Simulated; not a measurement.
# Timings for C4H4ClF3O: HF and r²SCAN

C4H4ClF3O (SMILES FC(F)OC1CC1(F)Cl) has 13 atoms, and is taken here as neutral and with spin multiplicity 1. A run at the r²SCAN-D4/def2-SVP level (150 basis functions) finished in 2.1 s, on 4 threads of an Arm Neoverse V1.

Neighbour distances include: C–Cl 1.75 Å, C–F 1.34 to 1.36 Å, C–O 1.36 to 1.40 Å, C–C 1.49 to 1.51 Å. Single points, run with an electronic-structure code. Each one ran with 4 threads of an Arm Neoverse V1.
- r²SCAN-D4 (def2-SVP, 150 functions; no search from other starts): 2.1 s; energy −988.91195 hartree
- HF (STO-3G, 53 functions): 0.22 s; energy −974.44461 hartree

No ratio is drawn from the two times, since the runs differ in settings.

The r²SCAN-D4/def2-SVP run was launched with `dft run input.yaml --threads 4 --pin off --max-ram 7830MiB --events-out events.jsonl --progress --plain --runs-dir runs`.

Times are wall-clock times, each measured once on a shared host, where other jobs can slow it. The program was a development build of December 2026, and later builds may differ in speed. Unless noted, its times include a search for a lower state from other starts. The results hold for the settings shown, and need not be converged.
